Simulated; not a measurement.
# Timings for C3H11GaOSi: HF and r²SCAN

C3H11GaOSi has 17 atoms, and is taken here as neutral and with spin multiplicity 1. A run at the r²SCAN-D4/def2-SVP level (161 basis functions) finished in 3.3 s, on 4 threads of an Arm Neoverse V1.

Neighbour distances include: Si–O 1.65 Å, Si–C 1.90 to 1.91 Å, C–C 1.53 Å, Si–H 1.47 Å. No bond of normal length joins C3H10OSi, Ga and H, which come within 1.69 Å. Single points, run with an electronic-structure code. Each one ran with 4 threads of an Arm Neoverse V1.
- r²SCAN-D4 (def2-SVP, 161 functions; no search from other starts): 3.3 s; energy −2409.89301 hartree
- HF (STO-3G, 58 functions): 1.9 s; energy −2378.85357 hartree

No ratio is drawn from the two times, since the runs differ in settings.

The r²SCAN-D4/def2-SVP run was launched with `dft run input.yaml --threads 4 --pin off --max-ram 7830MiB --events-out events.jsonl --progress --plain --runs-dir runs`.

Times are wall-clock times, each measured once on a shared host, where other jobs can slow it. The times of the program are those of a development build of December 2026. Unless noted, its times include a search for a lower state from other starts. The results hold for the settings shown, and need not be converged.
